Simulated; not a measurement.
Li2Cl3: results and run times by method

Li2Cl3 has 5 atoms, and is taken here as neutral and with spin multiplicity 2. A run at the PBE0-D4/def2-TZVPD level (172 basis functions) needed 6.0 s, on 4 threads of an AMD EPYC 9R45 (Zen 5), building on an earlier run.

Neighbour distances: Li–Cl 2.11 to 2.20 Å. Single points, run with an electronic-structure code. Settings: def2-TZVPD (172 functions); unrestricted; no search from other starts; started from an earlier run. Each one ran with 4 threads of an AMD EPYC 9R45 (Zen 5).

Method     Energy (hartree)  Wall time
PBE-D4     −1395.24764       1.9 s
r²SCAN-D4  −1395.75163       8.0 s
PBE0-D4    −1395.34758       6.0 s

No ratio to PBE-D4 is drawn for r²SCAN-D4 or PBE0-D4, because of a start from an earlier run.

The PBE0-D4 run was launched with:
    dft run in.yaml --threads 4 --pin off --events-out ev --progress --plain --max-ram 3916MiB

Each time is the wall time of a single run on a shared host, where other jobs can slow it. The times of the program are those of a development build of December 2026. Results belong to these settings; their convergence is not shown here.
